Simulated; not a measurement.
# Mo18CS34: results and run times by method

The system is a supercell of composition Mo18CS34 with a charge of −1 per cell. A run at the HSE06 level (53 atoms, 1×1×1 shifted k mesh) finished in 9.7 min, on 8 threads of an Intel Xeon Platinum 8259CL (Cascade Lake), building on an earlier run. Every run below took under ten minutes.

Cell: 53 atoms, edges of 9.367, 9.367 and 12.083 Å, angles of 90°, 90° and 120°, 17.32 Å³ per atom. Single points with forces, computed with an electronic-structure code. Settings: a 1×1×1 shifted k mesh; spin-polarised; total moment held.

| Method | Basis | Gap (eV) | Largest force (eV/Å) | Net moment (μB) | Wall time | Hardware | Notes |
| --- | --- | --- | --- | --- | --- | --- | --- |
| LDA | PAW (an earlier set), 420 eV | 0.17 | 0.429 | 1.00 | 36 s | 8 threads, Intel Xeon Platinum 8259CL (Cascade Lake) |  |
| PBE | PAW (an earlier set), 550 eV | 0.26 | 0.016 | 1.00 | 38 s | 8 threads, Intel Xeon Platinum 8259CL (Cascade Lake) |  |
| r²SCAN | PAW (an earlier set), 500 eV | 0.40 | 0.262 | 1.00 | 1.7 min | 8 threads, Intel Xeon Platinum 8259CL (Cascade Lake) |  |
| HSE06 | PAW (an earlier set), 420 eV | – | 0.596 | – | 9.7 min | 8 threads, Intel Xeon Platinum 8259CL (Cascade Lake) | started from an earlier run; also populations, field gradients and analysis of states |
| HSE06 | PAW (an earlier set), 420 eV | – | 0.596 | – | 2.1 min | 1 × NVIDIA H100 + 2 threads, AMD EPYC 7R13 (Zen 3) | started from an earlier run; also populations, field gradients and analysis of states |

No ratio to PBE is drawn for r²SCAN, HSE06 (CPU) or HSE06 (GPU), since the runs differ in hardware or settings. At one k point in this cell, the results of HSE06 (CPU) and HSE06 (GPU) may be off.

The HSE06 (CPU) run was launched with `dft run input.yaml --threads 8 --pin off --max-ram 18841MiB --backend cpu --events-out ev --progress --plain --runs-dir out`.

Times are wall-clock times, each measured once on a host shared with other jobs, which makes it rough. Other jobs may have used the GPU too. The program was a development build of December 2026, and later builds may differ in speed. With spin, its times can include a search for a lower state. Gaps lie between the cell's highest filled and lowest empty level on the k mesh. The 1×1×1 mesh is coarse, and a denser one would cost more. The results hold for the settings shown, and need not be converged.
